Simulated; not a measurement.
# GaNHOClF at 2 levels of theory: results, times and hardware

GaNHOClF (SMILES O=[NH+][Ga]([F])[Cl]) has 6 atoms, and is taken here with a charge of +1 and with spin multiplicity 3, which need not be its ground state. A run at the PBE0/def2-TZVPD level (226 basis functions) finished in 20 s, on 1 thread of an Intel Xeon at 2.7 GHz. Every run below took under a minute.

Neighbour distances include: Ga–Cl 2.07 Å, Ga–F 1.71 Å, Ga–N 2.16 Å, N–O 1.19 Å. Single point, computed with an electronic-structure code. Settings: def2-TZVPD (226 functions); unrestricted. PBE0 took 20 s on 1 thread of an Intel Xeon at 2.7 GHz. Result: energy −2614.62882 hartree.

Another geometry was used too. Neighbour distances include: Ga–Cl 2.07 Å, Ga–F 1.76 Å, Ga–N 2.24 Å, N–O 1.17 Å. Single point, computed with an electronic-structure code. Settings: def2-SVP (97 functions); unrestricted; no search from other starts. r²SCAN-D4 took 4.5 s on 1 thread of an Intel Xeon at 2.7 GHz. Result: energy −2614.42787 hartree.

The PBE0/def2-TZVPD run was launched with `dft run input.yaml --threads 1 --pin off --max-ram 2610MiB --events-out events.jsonl --progress --plain --runs-dir runs`.

Each time is the wall time of a single run on a host shared with other jobs, which makes it rough. The program was a development build of December 2026, and later builds may differ in speed. Unless noted, its times include a search for a lower state from other starts. The results hold for the settings shown, and need not be converged.
